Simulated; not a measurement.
# Timings for C4H8GeN2: HF and r²SCAN

C4H8GeN2 (SMILES Cc1cn[c]([GeH3])[nH]1) has 15 atoms, and is taken here as neutral and with spin multiplicity 1. A run at the r²SCAN-D4/def2-SVP level (156 basis functions) took 4.8 s, on 2 threads of an Arm Neoverse V2.

Neighbour distances include: Ge–C 1.92 Å, C–N 1.31 to 1.37 Å, C–C 1.37 to 1.48 Å, Ge–H 1.48 to 1.50 Å. Single points, computed with an electronic-structure code. Each run used 2 threads of an Arm Neoverse V2.

| Method | Basis | Energy (hartree) | HOMO–LUMO gap (eV) | Wall time | Notes |
| --- | --- | --- | --- | --- | --- |
| r²SCAN-D4 | def2-SVP (156 functions) | −2343.12449 | 5.18 | 4.8 s | no search from other starts |
| HF | STO-3G (56 functions) | −2313.52698 | – | 0.44 s |  |

No cost ratio is given, since the runs differ in settings.

The r²SCAN-D4/def2-SVP run was launched with `dft run input.yaml --threads 2 --pin off --max-ram 5220MiB --events-out events.jsonl --progress --plain --runs-dir runs`.

Each time is the wall time of a single run on a shared host, where other jobs can slow it. The times of the program are those of a development build of December 2026. Unless noted, its times include a search for a lower state from other starts. The results hold for the settings shown, and need not be converged.
